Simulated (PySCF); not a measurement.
# What BHandHLYP and PBE0 cost for C4H5ClFNO

C4H5ClFNO (SMILES NC(=O)C(F)=CCCl) has 13 atoms, and is taken here as neutral and with spin multiplicity 1. An NMR calculation at the PBE0/pcSseg-1 level (168 basis functions) took 37 s in PySCF, on 1 thread of an Arm Neoverse N1. Every run below took under a minute.

Neighbour distances include: C–Cl 1.80 Å, C–F 1.36 Å, C–O 1.21 Å, C–N 1.35 Å. NMR calculations, run with PySCF 2.14.0 (with in-house routines). Settings: pcSseg-1 (168 functions); density fitting. Each run used 1 thread of an Arm Neoverse N1.
- BHandHLYP (also field gradients): 40 s; mean C shielding 60.3 ppm, mean H shielding 26.36 ppm, HOMO–LUMO gap 8.57 eV
- PBE0: 37 s; mean C shielding 62.9 ppm, mean H shielding 26.21 ppm, HOMO–LUMO gap 6.29 eV

No ratio is drawn from the two times, since the runs differ in settings.

Each time is the wall time of a single run on a shared host, where other jobs can slow it. The results hold for the settings shown, and need not be converged.
